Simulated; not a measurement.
The cost of calculations on C4H14N2O2Si

C4H14N2O2Si (SMILES CN(C)[Si](O)(O)N(C)C) has 23 atoms, and is taken here as neutral and with spin multiplicity 1. A run at the CCSD(T)/def2-TZVPP level (486 basis functions) needed 47 s, on one NVIDIA H100 GPU and 4 threads of an AMD EPYC 7R13 (Zen 3).

Neighbour distances include: Si–O 1.65 Å, Si–N 1.70 Å, C–N 1.44 Å, O–H 0.96 Å. Single points, run with an electronic-structure code. Each one ran with one NVIDIA H100 GPU and 4 threads of an AMD EPYC 7R13 (Zen 3).

Method     Basis                       Energy (hartree)  Correlation energy (hartree)  HOMO–LUMO gap (eV)  Dipole (D)  Wall time  Notes
BLYP-D4    def2-TZVPP (486 functions)  −710.51147        –                             4.50                –           2.8 s
revPBE-D4  def2-TZVPP (486 functions)  −710.48661        –                             4.67                –           3.8 s
B97M-V     def2-TZVPP (486 functions)  −710.50175        –                             5.18                –           4.1 s
r²SCAN-D4  def2-TZVPP (486 functions)  −710.38152        –                             5.50                0.43        4.1 s      also forces
HSE06-D4   def2-TZVPP (486 functions)  −710.01588        –                             6.03                –           2.9 s
PBE0-D4    def2-TZVPP (486 functions)  −710.04616        –                             6.80                –           3.1 s
ωB97X-V    def2-TZVPP (486 functions)  −710.46409        –                             11.02               –           3.9 s
PBE-QIDH   def2-TZVPP (486 functions)  −709.89672        –                             –                   –           5.5 s      13 frozen orbitals
MP2        def2-QZVPP (946 functions)  −709.39825        −1.84798                      –                   –           9.1 s      13 frozen orbitals
RPA@PBE    def2-TZVPP (486 functions)  −710.20024        −2.77938                      –                   –           4.7 s      13 frozen orbitals
CCSD(T)    def2-TZVPP (486 functions)  −709.37951        −1.85915                      –                   –           47 s       13 frozen orbitals

No ratio to BLYP-D4/def2-TZVPP is drawn for the higher levels, because of different settings or a GPU on a shared host.

The CCSD(T)/def2-TZVPP run was launched with:
    dft run in.yaml --threads 4 --pin off --events-out ev --progress --plain --max-ram 46080MiB --backend cuda --devices 0, --max-vram 37GiB

Times are wall-clock times, each measured once on a host shared with other jobs, which makes it rough. Other jobs may have used the GPU too. The times of the program are those of a development build of December 2026. Unless noted, its times include a search for a lower state from other starts. The results hold for the settings shown, and need not be converged.
